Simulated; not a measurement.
# The cost of calculations on C4H3BClF

C4H3BClF (SMILES FC1=CBC(Cl)=C1) has 10 atoms, and is taken here as neutral and with spin multiplicity 1. A run at the r²SCAN-D4/def2-SVP level (117 basis functions) finished in 1.2 s, on 2 threads of an Intel Xeon 6975P-C (Granite Rapids). Every run below took under ten seconds.

Neighbour distances include: C–Cl 1.71 Å, C–F 1.33 Å, C–C 1.34 to 1.48 Å, B–C 1.54 to 1.61 Å. Single points, run with an electronic-structure code. Each run used 2 threads of an Intel Xeon 6975P-C (Granite Rapids).

| Method | Basis | Energy (hartree) | HOMO–LUMO gap (eV) | Wall time | Notes |
| --- | --- | --- | --- | --- | --- |
| r²SCAN-D4 | def2-SVP (117 functions) | −738.52636 | 1.80 | 1.2 s | no search from other starts |
| HF | STO-3G (42 functions) | −728.28700 | – | 0.16 s |  |

No cost ratio is given, since the runs differ in settings.

The r²SCAN-D4/def2-SVP run was launched with `dft run input.yaml --threads 2 --pin off --max-ram 5220MiB --events-out events.jsonl --progress --plain --runs-dir runs`.

Each time is the wall time of a single run on a host shared with other jobs, which makes it rough. The program was a development build of December 2026, and later builds may differ in speed. Unless noted, its times include a search for a lower state from other starts. Results belong to these settings; their convergence is not shown here.
